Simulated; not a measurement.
Timings for C6H14F2Si: BLYP, CCSD(T) and more

C6H14F2Si (SMILES CC(C)[Si](F)(F)C(C)C) has 23 atoms, and is taken here as neutral and with spin multiplicity 1. A run at the CCSD(T)/def2-TZVPP level (486 basis functions) took 69 s, on one NVIDIA H100 GPU and 4 threads of an AMD EPYC 7R13 (Zen 3).

Neighbour distances: Si–F 1.60 Å, Si–C 1.86 Å, C–C 1.53 Å, C–H 1.09 to 1.10 Å. Single points, run with an electronic-structure code. Each one ran with one NVIDIA H100 GPU and 4 threads of an AMD EPYC 7R13 (Zen 3).

Method      Basis                       Energy (hartree)  Correlation energy (hartree)  HOMO–LUMO gap (eV)  Dipole (D)  Wall time  Notes
BLYP-D4     def2-TZVPP (486 functions)  −726.47523        –                             6.47                –           6.0 s
revPBE-D4   def2-TZVPP (486 functions)  −726.44671        –                             6.60                –           7.5 s
B97M-V      def2-TZVPP (486 functions)  −726.47037        –                             6.99                –           8.0 s
r²SCAN-D4   def2-TZVPP (486 functions)  −726.35453        –                             7.44                2.20        8.0 s      also forces
HSE06-D4    def2-TZVPP (486 functions)  −725.98228        –                             7.86                –           7.5 s
PBE0-D4     def2-TZVPP (486 functions)  −726.01349        –                             8.63                –           7.0 s
r²SCAN0-D4  def2-TZVPP (486 functions)  −726.31048        –                             9.23                –           6.5 s
PBE-QIDH    def2-TZVPP (486 functions)  −725.86605        –                             –                   –           6.0 s      13 frozen orbitals
MP2         def2-QZVPP (946 functions)  −725.35723        −1.79907                      –                   –           10 s       13 frozen orbitals
RPA@PBE     def2-TZVPP (486 functions)  −726.15642        −2.72452                      –                   –           4.7 s      13 frozen orbitals
CCSD(T)     def2-TZVPP (486 functions)  −725.34054        −1.81210                      –                   –           69 s       13 frozen orbitals

No ratio to BLYP-D4/def2-TZVPP is drawn for the higher levels, because of different settings or a GPU on a shared host.

The CCSD(T)/def2-TZVPP run was launched with:
    dft run in.yaml --threads 4 --pin off --events-out ev --progress --plain --max-ram 66560MiB --backend cuda --devices 0, --max-vram 37GiB

Times are wall-clock times, each measured once on a shared host, where other jobs can slow it. Other jobs may have used the GPU too. The times of the program are those of a development build of December 2026. Unless noted, its times include a search for a lower state from other starts. The results hold for the settings shown, and need not be converged.
